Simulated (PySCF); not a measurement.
# C10H11BGeO2: results and run times by method

C10H11BGeO2 (SMILES OB(O)c1cc2cccccc-2[c]1[GeH3]) has 25 atoms, and is taken here as neutral and with spin multiplicity 1. A run at the B3LYP/6-31G* level (236 basis functions) finished in 31 s in PySCF, on 1 thread of an AMD EPYC 7B13 (Zen 3). Every run below took under five minutes.

Neighbour distances include: Ge–C 1.93 Å, B–O 1.35 to 1.36 Å, C–C 1.38 to 1.49 Å, B–C 1.55 Å. NMR calculation, run with PySCF 2.14.0 (with in-house routines). Settings: 6-31G* (236 functions); density fitting. mPW1PW91 took 65 s on 1 thread of an AMD EPYC 7B13 (Zen 3). Result: mean C shielding 65.9 ppm, mean H shielding 26.19 ppm, HOMO–LUMO gap 3.49 eV.

The geometry is the same as above. Single point, computed with PySCF 2.14.0 (with in-house routines). Settings: 6-31G* (236 functions); density fitting. B3LYP took 31 s on 1 thread of an AMD EPYC 7B13 (Zen 3). Result: energy −2639.78670 hartree, HOMO–LUMO gap 3.18 eV, dipole 1.98 D.

Times are wall-clock times, each measured once on a host shared with other jobs, which makes it rough. The results hold for the settings shown, and need not be converged.
